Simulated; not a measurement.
# What PBE and B3LYP cost for CHBOS2

CHBOS2 (SMILES O=C1SB1S) has 6 atoms, and is taken here as neutral and with spin multiplicity 1. A geometry optimisation at the B3LYP/def2-SVP level (83 basis functions) took 19 s, on 1 thread of an Intel Xeon 6975P-C (Granite Rapids). Every run below took under a minute.

Neighbour distances at the start include: C–S 1.77 Å, B–S 1.75 to 1.93 Å, C–O 1.25 Å, B–C 1.62 Å. Geometry optimisations, run with an electronic-structure code. Settings: def2-SVP (83 functions).

| Method | Energy (hartree) | Dipole (D) | Wall time | Hardware | Notes |
| --- | --- | --- | --- | --- | --- |
| PBE-D4 | −934.36006 | 2.40 | 6.5 s | 2 threads, AMD EPYC 9B45 (Zen 5) |  |
| B3LYP | −934.87839 | 2.81 | 19 s | 1 thread, Intel Xeon 6975P-C (Granite Rapids) | no search from other starts |

No ratio is drawn from the two times, since the runs differ in hardware and settings.

The B3LYP run was launched with `dft run input.yaml --threads 1 --pin off --max-ram 2048MiB --backend cpu --events-out ev --progress --plain --runs-dir out`.

Each time is the wall time of a single run on a host shared with other jobs, which makes it rough. The times of the program are those of a development build of December 2026. Unless noted, its times include a search for a lower state from other starts. The results hold for the settings shown, and need not be converged.
